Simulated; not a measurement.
# What LDA and CCSD(T) cost for CH3F2GeN

CH3F2GeN (SMILES F[CH]1[NH][GeH]1[F]) has 8 atoms, and is taken here as neutral and with spin multiplicity 1. A run at the CCSD(T)/def2-TZVPP level (214 basis functions) finished in 2.2 min, on 4 threads of an Arm Neoverse V2. Every run below took under five minutes.

Neighbour distances include: Ge–F 1.73 Å, Ge–N 1.81 Å, Ge–C 1.94 Å, C–F 1.37 Å. Single points, computed with an electronic-structure code. Hardware for each run: 4 threads of an Arm Neoverse V2.

| Method | Basis | Energy (hartree) | Correlation energy (hartree) | HOMO–LUMO gap (eV) | Dipole (D) | Wall time | Notes |
| --- | --- | --- | --- | --- | --- | --- | --- |
| LDA | def2-TZVPP (214 functions) | −2366.23887 | – | 4.31 | – | 0.90 s |  |
| BLYP-D4 | def2-TZVPP (214 functions) | −2371.48163 | – | 4.25 | – | 1.4 s |  |
| B97M-V | def2-TZVPP (214 functions) | −2370.98904 | – | 4.79 | – | 7.0 s |  |
| r²SCAN-D4 | def2-TZVPP (214 functions) | −2371.31827 | – | 4.80 | 2.59 | 3.5 s | also forces |
| CAM-B3LYP-D4 | def2-TZVPP (214 functions) | −2371.49375 | – | 8.86 | – | 2.5 s |  |
| HSE06-D4 | def2-TZVPP (214 functions) | −2370.88959 | – | 5.73 | – | 2.6 s |  |
| PBE0-D4 | def2-TZVPP (214 functions) | −2370.90190 | – | 6.51 | – | 2.3 s |  |
| B2PLYP | def2-TZVPP (214 functions) | −2370.90802 | – | – | – | 4.1 s | 13 frozen orbitals |
| MP2 | def2-QZVPP (407 functions) | −2369.91527 | −1.45881 | – | – | 16 s | 13 frozen orbitals |
| RPA@PBE | def2-TZVPP (214 functions) | −2370.02605 | −1.70815 | – | – | 3.8 s | 13 frozen orbitals |
| CCSD(T) | def2-TZVPP (214 functions) | −2369.57233 | −1.17180 | – | – | 2.2 min | 13 frozen orbitals |

At the same numerical settings on the same kind of machine, B2PLYP/def2-TZVPP took about 2.8 times as long as BLYP-D4/def2-TZVPP, RPA@PBE/def2-TZVPP about 2.6 times and CCSD(T)/def2-TZVPP about 90 times. No ratio to BLYP-D4/def2-TZVPP is drawn for r²SCAN-D4/def2-TZVPP or MP2/def2-QZVPP, since the runs differ in settings.

Times are wall-clock times, each measured once on a shared host, where other jobs can slow it. The times of the program are those of a development build of December 2026. Unless noted, its times include a search for a lower state from other starts. The results hold for the settings shown, and need not be converged.
